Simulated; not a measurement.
# Timings for ZrPb: PBE and r²SCAN

The system is a crystal of composition ZrPb. A relaxation of cell and atoms at the r²SCAN level (2 atoms, 4×4×4 k mesh) took 19 s, on 1 thread of an Arm Neoverse N1.

Starting cell: 2 atoms, space group Pm-3m, edges of 3.766 Å, angles of 90°, 26.70 Å³ per atom. Relaxations of cell and atoms, run with an electronic-structure code. Settings: a 4×4×4 k mesh; no spin polarisation.
- PBE (plane waves to 420 eV with PAW): 4.9 s on 1 thread of an Arm Neoverse V1; relaxed volume 24.15 Å³/atom, no gap
- r²SCAN (plane waves to 500 eV with PAW): 19 s on 1 thread of an Arm Neoverse N1; relaxed volume 24.16 Å³/atom, no gap

No ratio is drawn from the two times, since the runs differ in hardware and settings.

The r²SCAN run was launched with `dft run input.yaml --threads 1 --pin off --max-ram 3072MiB --backend cpu --events-out ev --progress --plain --runs-dir out`.

Times are wall-clock times, each measured once on a shared host, where other jobs can slow it. The program was a development build of December 2026, and later builds may differ in speed. Results belong to these settings; their convergence is not shown here.
